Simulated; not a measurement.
# What PBEsol and HSE06 cost for FeGa63As64

The system is a supercell of composition FeGa63As64. A run at the HSE06 level (128 atoms, 1×1×1 shifted k mesh) finished in 9.3 min, on one NVIDIA GB200 GPU and 8 threads of an Arm Neoverse V2. Every run below took under ten minutes.

Cell: 128 atoms, edges of 16.009 Å, angles of 60°, 22.67 Å³ per atom. Single point with forces, populations and analysis of states, run with an electronic-structure code. Settings: plane waves to 420 eV with PAW; a 1×1×1 shifted k mesh; spin-polarised; symmetry off. HSE06 took 9.3 min on one NVIDIA GB200 GPU and 8 threads of an Arm Neoverse V2. Result: largest force 0.702 eV/Å.

At one k point in this cell, the results of HSE06 may be off. The forces show that the atoms are well away from equilibrium.

Starting cell: 128 atoms, edges of 16.009 Å, angles of 60°, 22.67 Å³ per atom. Its atoms' positions may differ from those above. Relaxation of the atoms, run with an electronic-structure code. Further output: populations. Settings: plane waves to 420 eV with PAW; a 1×1×1 shifted k mesh; spin-polarised; symmetry off. PBEsol took 20 s on one NVIDIA GB200 GPU and 8 threads of an Arm Neoverse V2. Result: gap 0.07 eV, net moment 4.89 μB.

The HSE06 run was launched with `dft run in.yaml --threads 8 --pin off --max-ram 118750MiB --runs-dir r --events-out ev --progress --plain --backend cuda --devices 0, --max-vram 170GiB`.

Times are wall-clock times, each measured once on a host shared with other jobs, which makes it rough. Other jobs may have used the GPU too. The program was a development build of December 2026, and later builds may differ in speed. With spin, its times can include a search for a lower state. Gaps lie between the cell's highest filled and lowest empty level on the k mesh. Results belong to these settings; their convergence is not shown here.
